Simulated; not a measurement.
# C2H3BO: results and run times by method

C2H3BO (SMILES CB=C=O) has 7 atoms, and is taken here as neutral and with spin multiplicity 1. A run at the CCSD(T)/def2-TZVPP level (166 basis functions) finished in 33 s, on 2 threads of an Arm Neoverse V1. Every run below took under a minute.

Neighbour distances: C–O 1.17 Å, B–C 1.43 to 1.52 Å, C–H 1.09 to 1.10 Å. Single points, computed with an electronic-structure code. Settings: def2-TZVPP (166 functions). Each one ran with 2 threads of an Arm Neoverse V1.
- PBE-D4: 2.2 s; energy −177.84466 hartree
- r²SCAN-D4: 3.9 s; energy −177.95907 hartree
- B3LYP-D4: 2.8 s; energy −178.07654 hartree
- PBE0-D4: 2.6 s; energy −177.84795 hartree, HOMO–LUMO gap 1.99 eV
- ωB97M-V: 16 s; energy −177.99205 hartree
- CCSD(T) (4 frozen orbitals): 33 s; energy −177.68715 hartree, correlation energy −0.69084 hartree

With matching settings and hardware, r²SCAN-D4 took about 1.8 times as long as PBE-D4, ωB97M-V about 7.2 times and CCSD(T) about 15 times.

The CCSD(T) run was launched with `dft run in.yaml --threads 2 --pin off --events-out ev --progress --plain --max-ram 4352MiB`.

Times are wall-clock times, each measured once on a shared host, where other jobs can slow it. The program was a development build of December 2026, and later builds may differ in speed. Unless noted, its times include a search for a lower state from other starts. The results hold for the settings shown, and need not be converged.
